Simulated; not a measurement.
# What HF and r²SCAN cost for AlPH3O

AlPH3O (SMILES [AlH][O]P) has 6 atoms, and is taken here as neutral and with spin multiplicity 2. A run at the r²SCAN-D4/def2-SVP level (65 basis functions) took 3.3 s, on 1 thread of an Arm Neoverse V2.

Neighbour distances: P–O 1.67 Å, Al–O 1.67 Å, P–H 1.40 to 1.41 Å, Al–H 1.58 Å. Single points, computed with an electronic-structure code. Settings: unrestricted. Hardware for each run: 1 thread of an Arm Neoverse V2.

| Method | Basis | Energy (hartree) | Wall time | Notes |
| --- | --- | --- | --- | --- |
| r²SCAN-D4 | def2-SVP (65 functions) | −660.46554 | 3.3 s | no search from other starts |
| HF | STO-3G (26 functions) | −651.45604 | 0.14 s |  |

No cost ratio is given, since the runs differ in settings.

The r²SCAN-D4/def2-SVP run was launched with `dft run input.yaml --threads 1 --pin off --max-ram 2610MiB --events-out events.jsonl --progress --plain --runs-dir runs`.

Each time is the wall time of a single run on a shared host, where other jobs can slow it. The program was a development build of December 2026, and later builds may differ in speed. Unless noted, its times include a search for a lower state from other starts. The results hold for the settings shown, and need not be converged.
